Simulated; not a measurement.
# Timings for C2H2B: PBE, CCSD(T) and more

C2H2B has 5 atoms, and is taken here as neutral and with spin multiplicity 2. A run at the CCSD(T)/def2-TZVPP level (121 basis functions) needed 7.0 s, on 2 threads of an Intel Xeon Platinum 8488C (Sapphire Rapids). Every run below took under ten seconds.

Neighbour distances: C–C 1.35 Å, B–C 1.46 Å, C–H 1.08 Å. Single points, run with an electronic-structure code. Settings: def2-TZVPP (121 functions); unrestricted. Each one ran with 2 threads of an Intel Xeon Platinum 8488C (Sapphire Rapids).

| Method | Energy (hartree) | Correlation energy (hartree) | Wall time | Notes |
| --- | --- | --- | --- | --- |
| PBE-D4 | −102.00991 | – | 1.1 s |  |
| r²SCAN-D4 | −102.09156 | – | 2.5 s |  |
| B3LYP-D4 | −102.16305 | – | 1.4 s |  |
| PBE0-D4 | −102.02358 | – | 1.3 s |  |
| ωB97M-V | −102.10706 | – | 3.3 s |  |
| CCSD(T) | −101.90518 | −0.40865 | 7.0 s | 3 frozen orbitals |

No ratio to PBE-D4 is drawn for the higher levels, because of different settings or searches for a lower state.

The CCSD(T) run was launched with `dft run in.yaml --threads 2 --pin off --events-out ev --progress --plain --max-ram 4352MiB`.

Each time is the wall time of a single run on a shared host, where other jobs can slow it. The times of the program are those of a development build of December 2026. Unless noted, its times include a search for a lower state from other starts. Results belong to these settings; their convergence is not shown here.
